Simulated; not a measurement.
# How long does HSE06 take for Li2In2SiSe6?

The system is a periodic cell of composition Li2In2SiSe6. A run at the HSE06 level (22 atoms, 2×2×2 k mesh) needed 13 min, on 6 threads of an Intel Xeon Platinum 8259CL (Cascade Lake).

Cell: 22 atoms, space group Cc, edges of 7.391, 7.391 and 12.705 Å, angles of 107°, 107° and 60.5°, 25.85 Å³ per atom. Single points with forces, stress, DOS, Bader charges, populations and fields on a grid, computed with an electronic-structure code. Settings: no spin polarisation. Each one ran with 6 threads of an Intel Xeon Platinum 8259CL (Cascade Lake).

| Method | Basis | k mesh | Gap (eV) | Pressure (GPa) | Largest force (eV/Å) | Wall time | Notes |
| --- | --- | --- | --- | --- | --- | --- | --- |
| r²SCAN | PAW (an earlier set), 500 eV | 4×4×4 | 2.00 | 0.0 | 0.008 | 5.1 min | also bands on a path |
| HSE06 | PAW (an earlier set), 420 eV | 2×2×2 | 2.48 | 0.0 | 0.112 | 13 min | also bands on a path |
| PBE0 | PAW (an earlier set), 420 eV | 2×2×2 | 3.16 | −0.1 | 0.119 | 5.2 min |  |

No ratio to r²SCAN is drawn for HSE06 or PBE0, since the runs differ in settings.

Starting cell: 22 atoms, space group Cc, edges of 7.310, 7.310 and 12.580 Å, angles of 106.9°, 106.9° and 60.6°, 25.07 Å³ per atom. Relaxation of cell and atoms, run with an electronic-structure code. Settings: plane waves to 500 eV with PAW (an earlier set); a 4×4×2 k mesh; no spin polarisation. r²SCAN took 5.1 min on 6 threads of an Intel Xeon Platinum 8259CL (Cascade Lake). Result: relaxed volume 25.85 Å³/atom, gap 2.00 eV.

The HSE06 run was launched with `dft run input.yaml --threads 6 --pin off --max-ram 14336MiB --backend cpu --events-out ev --progress --plain --runs-dir out`.

Times are wall-clock times, each measured once on a shared host, where other jobs can slow it. The program was a development build of December 2026, and later builds may differ in speed. Gaps are read on the k mesh, which can miss the band edges. Results belong to these settings; their convergence is not shown here.
